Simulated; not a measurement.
# The cost of calculations on C3H3Mg

C3H3Mg (SMILES [CH]C#[C][MgH2-]) has 7 atoms, and is taken here with a charge of −1 and with spin multiplicity 1. A run at the r²SCAN-D4/def2-SVPD level (105 basis functions) needed 2.7 s, on 2 threads of an Intel Xeon at 2.5 GHz (Skylake/Cascade Lake).

Neighbour distances: Mg–C 2.16 Å, C–C 1.26 to 1.33 Å, Mg–H 1.73 Å, C–H 1.10 Å. Single points, run with an electronic-structure code. Each one ran with 2 threads of an Intel Xeon at 2.5 GHz (Skylake/Cascade Lake).
- r²SCAN-D4 (def2-SVPD, 105 functions; no search from other starts): 2.7 s; energy −315.78893 hartree, HOMO–LUMO gap 1.02 eV
- HF (STO-3G, 27 functions): 0.33 s; energy −310.67822 hartree

No cost ratio is given, since the runs differ in settings.

The r²SCAN-D4/def2-SVPD run was launched with `dft run input.yaml --threads 2 --pin off --max-ram 4350MiB --events-out events.jsonl --progress --plain --runs-dir runs`.

Each time is the wall time of a single run on a host shared with other jobs, which makes it rough. The times of the program are those of a development build of December 2026. Unless noted, its times include a search for a lower state from other starts. Results belong to these settings; their convergence is not shown here.
